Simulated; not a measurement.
# What PBE and r²SCAN cost for W16CO

The system is a slab of composition W16CO. A run at the r²SCAN level (18 atoms, 5×6×1 k mesh) needed 2.5 min, on 4 threads of an AMD EPYC (Zen 3).

Cell: 18 atoms, edges of 6.320, 5.473 and 23.203 Å, angles of 90°, 90° and 54.7°. Single points with forces, computed with an electronic-structure code. Settings: a 5×6×1 k mesh; no spin polarisation.

| Method | Basis | Gap (eV) | Largest force (eV/Å) | Wall time | Hardware |
| --- | --- | --- | --- | --- | --- |
| PBE | PAW, 420 eV | none | 0.598 | 75 s | 4 threads, AMD EPYC (Zen 3) |
| revPBE-D3(BJ) | PAW, 420 eV | none | 0.526 | 78 s | 4 threads, AMD EPYC (Zen 3) |
| r²SCAN | PAW, 500 eV | none | 0.877 | 2.5 min | 4 threads, AMD EPYC (Zen 3) |
| r²SCAN | PAW, 500 eV | none | 0.877 | 9.7 s | 1 × NVIDIA H100 + 2 threads, AMD EPYC 7R13 (Zen 3) |

No ratio to PBE is drawn for r²SCAN (CPU) or r²SCAN (GPU), since the runs differ in hardware or settings. The forces show that the atoms are well away from equilibrium.

The r²SCAN (CPU) run was launched with `dft run input.yaml --threads 4 --pin off --max-ram 8192MiB --backend cpu --events-out ev --progress --plain --runs-dir out`.

Times are wall-clock times, each measured once on a host shared with other jobs, which makes it rough. Other jobs may have used the GPU too. The times of the program are those of a development build of December 2026. The results hold for the settings shown, and need not be converged.
